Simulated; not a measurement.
# CH7AlGeSi at 8 levels of theory: results, times and hardware

CH7AlGeSi (SMILES [GeH3][Al]1[CH2][SiH2]1) has 11 atoms, and is taken here as neutral and with spin multiplicity 1. A run at the CCSD(T)/def2-TZVPP level (261 basis functions) needed 3.0 min, on 4 threads of an Arm Neoverse V1.

Neighbour distances include: Al–Ge 2.47 Å, Al–Si 2.33 Å, Si–C 1.92 Å, Al–C 1.96 Å. Single points, computed with an electronic-structure code. Each run used 4 threads of an Arm Neoverse V1.

| Method | Basis | Energy (hartree) | Correlation energy (hartree) | HOMO–LUMO gap (eV) | Dipole (D) | Wall time | Notes |
| --- | --- | --- | --- | --- | --- | --- | --- |
| PBE-D4 | def2-TZVPP (261 functions) | −2650.56515 | – | 2.19 | 1.02 | 3.0 s | also forces |
| r²SCAN-D4 | def2-TZVPP (261 functions) | −2651.13558 | – | 2.55 | 1.02 | 6.0 s | also forces |
| B3LYP-D4 | def2-TZVPP (261 functions) | −2651.33095 | – | 3.54 | 0.97 | 7.5 s | also forces |
| PBE0-D4 | def2-TZVPP (261 functions) | −2650.67961 | – | 3.87 | – | 4.5 s |  |
| ωB97X-V | def2-TZVPP (261 functions) | −2650.93173 | – | 7.90 | – | 12 s |  |
| B2PLYP | def2-TZVPP (261 functions) | −2650.56733 | – | – | – | 7.5 s | 20 frozen orbitals |
| MP2 | def2-QZVPP (496 functions) | −2649.11405 | −0.92050 | – | – | 37 s | 20 frozen orbitals |
| CCSD(T) | def2-TZVPP (261 functions) | −2648.84458 | −0.71036 | – | – | 3.0 min | 20 frozen orbitals |

On like hardware and at like settings, r²SCAN-D4/def2-TZVPP took about 2.0 times as long as PBE-D4/def2-TZVPP, and B3LYP-D4/def2-TZVPP about 2.5 times. No ratio to PBE-D4/def2-TZVPP is drawn for the other higher levels, since the runs differ in settings.

The CCSD(T)/def2-TZVPP run was launched with `dft run in.yaml --threads 4 --pin off --events-out ev --progress --plain --max-ram 10444MiB`.

Times are wall-clock times, each measured once on a shared host, where other jobs can slow it. The program was a development build of December 2026, and later builds may differ in speed. Unless noted, its times include a search for a lower state from other starts. The results hold for the settings shown, and need not be converged.
